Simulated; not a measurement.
# What PBE and HSE06 cost for Zn47GeO48

The system is a supercell of composition Zn47GeO48. A run at the HSE06 level (96 atoms, 1×1×1 k mesh) finished in 25 s, on one NVIDIA H100 GPU and 4 threads of an AMD EPYC 7R13 (Zen 3), building on an earlier run. Every run below took under a minute.

Cell: 96 atoms, edges of 11.362, 11.362 and 10.588 Å, angles of 90°, 90° and 120°, 12.33 Å³ per atom. Single points with forces, computed with an electronic-structure code. Settings: no spin polarisation. Each run used one NVIDIA H100 GPU and 4 threads of an AMD EPYC 7R13 (Zen 3).
- PBE (plane waves to 420 eV with PAW (an earlier set); 2×2×2 shifted mesh; started from an earlier run; also populations and analysis of states): 16 s; gap 0.61 eV, largest force 0.148 eV/Å
- r²SCAN (plane waves to 500 eV with PAW (an earlier set); 1×1×1 mesh): 7.4 s; gap 2.43 eV, largest force 0.374 eV/Å
- HSE06 (plane waves to 420 eV with PAW (an earlier set); 1×1×1 mesh; started from an earlier run; also populations and analysis of states): 25 s; gap 2.58 eV, largest force 0.529 eV/Å

No ratio to PBE is drawn for r²SCAN or HSE06, since the runs differ in settings. At one k point in this cell, the results of HSE06 may be off.

Each time is the wall time of a single run on a host shared with other jobs, which makes it rough. Other jobs may have used the GPU too. The program was a development build of December 2026, and later builds may differ in speed. Gaps lie between the cell's highest filled and lowest empty level on the k mesh. The results hold for the settings shown, and need not be converged.
